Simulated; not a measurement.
# What HF and r²SCAN cost for CH4Al2B

CH4Al2B (SMILES B=[CH][AlH][AlH]) has 8 atoms, and is taken here as neutral and with spin multiplicity 2. A run at the r²SCAN-D4/def2-SVP level (84 basis functions) needed 6.3 s, on 2 threads of an Intel Xeon Platinum 8259CL (Cascade Lake). Every run below took under ten seconds.

Neighbour distances include: Al–Al 2.57 Å, Al–C 2.01 Å, B–C 1.38 Å, Al–H 1.66 to 1.69 Å. Single points, computed with an electronic-structure code. Settings: unrestricted. Hardware for each run: 2 threads of an Intel Xeon Platinum 8259CL (Cascade Lake).
- r²SCAN-D4 (def2-SVP, 84 functions; no search from other starts): 6.3 s; energy −549.76888 hartree
- HF (STO-3G, 32 functions): 1.6 s; energy −541.86399 hartree

No cost ratio is given, since the runs differ in settings. ⟨S²⟩ of the unrestricted determinant reaches 0.91, against 0.75 for a pure spin state.

The r²SCAN-D4/def2-SVP run was launched with `dft run input.yaml --threads 2 --pin off --max-ram 4350MiB --events-out events.jsonl --progress --plain --runs-dir runs`.

Times are wall-clock times, each measured once on a shared host, where other jobs can slow it. The program was a development build of December 2026, and later builds may differ in speed. Unless noted, its times include a search for a lower state from other starts. Results belong to these settings; their convergence is not shown here.
